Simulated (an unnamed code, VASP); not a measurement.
# The cost of calculations on RbSnF3

The system is a crystal of composition RbSnF3. A relaxation of cell and atoms at the r²SCAN+rVV10 level (10 atoms, 4×4×4 k mesh) finished in 71 s in the unnamed code, on 4 threads of an Intel Xeon Platinum 8488C (Sapphire Rapids).

Starting cell: 10 atoms, space group R-3, edges of 6.573 Å, angles of 61.9°, 20.93 Å³ per atom. Relaxation of cell and atoms, run with the unnamed code. Settings: plane waves to 500 eV with PAW; a 4×4×4 k mesh; no spin polarisation. r²SCAN+rVV10 took 71 s on 4 threads of an Intel Xeon Platinum 8488C (Sapphire Rapids). Result: relaxed volume 20.22 Å³/atom, gap 3.99 eV.

The cell is the same as at the start above. Single point with forces and stress, run with VASP 6.6.1. Settings: plane waves to 600 eV with PAW (F, Rb_sv, Sn_d); a 4×4×4 k mesh; no spin polarisation; PBEsol. Result: gap 3.80 eV, pressure 0.0 GPa, largest force 0.140 eV/Å.

The r²SCAN+rVV10 run was launched with `dft run input.yaml --threads 4 --pin off --max-ram 4608MiB --backend cpu --events-out ev --progress --plain --runs-dir out`.

Each time is the wall time of a single run on a host shared with other jobs, which makes it rough. The unnamed code was a development build of December 2026, and later builds may differ in speed. Gaps are read on the k mesh, which can miss the band edges. Results belong to these settings; their convergence is not shown here.
